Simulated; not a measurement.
# Timings for Co34P: LDA, r²SCAN and more

The system is a supercell of composition Co34P. A run at the r²SCAN level (35 atoms, 2×2×2 k mesh) needed 5.0 min, on one NVIDIA H100 GPU and 2 threads of an AMD EPYC 7R13 (Zen 3).

Cell: 35 atoms, edges of 7.477, 7.477 and 8.065 Å, angles of 90°, 90° and 120°, 11.16 Å³ per atom. Single points with forces, computed with an electronic-structure code. Settings: a 2×2×2 k mesh; spin-polarised. Hardware for each run: one NVIDIA H100 GPU and 2 threads of an AMD EPYC 7R13 (Zen 3).
- LDA (plane waves to 420 eV with PAW (an earlier set)): 31 s; no gap, largest force 0.211 eV/Å, net moment 52.54 μB
- PBEsol (plane waves to 420 eV with PAW (an earlier set)): 28 s; no gap, largest force 0.114 eV/Å, net moment 53.74 μB
- r²SCAN (plane waves to 500 eV with PAW (an earlier set)): 5.0 min; no gap, largest force 0.344 eV/Å, net moment 58.81 μB

No ratio to LDA is drawn for r²SCAN, since the runs differ in settings.

Each time is the wall time of a single run on a shared host, where other jobs can slow it. Other jobs may have used the GPU too. The program was a development build of December 2026, and later builds may differ in speed. With spin, its times can include a search for a lower state. The 2×2×2 mesh is coarse, and a denser one would cost more. Some runs may not have reached the lowest state. Results belong to these settings; their convergence is not shown here.
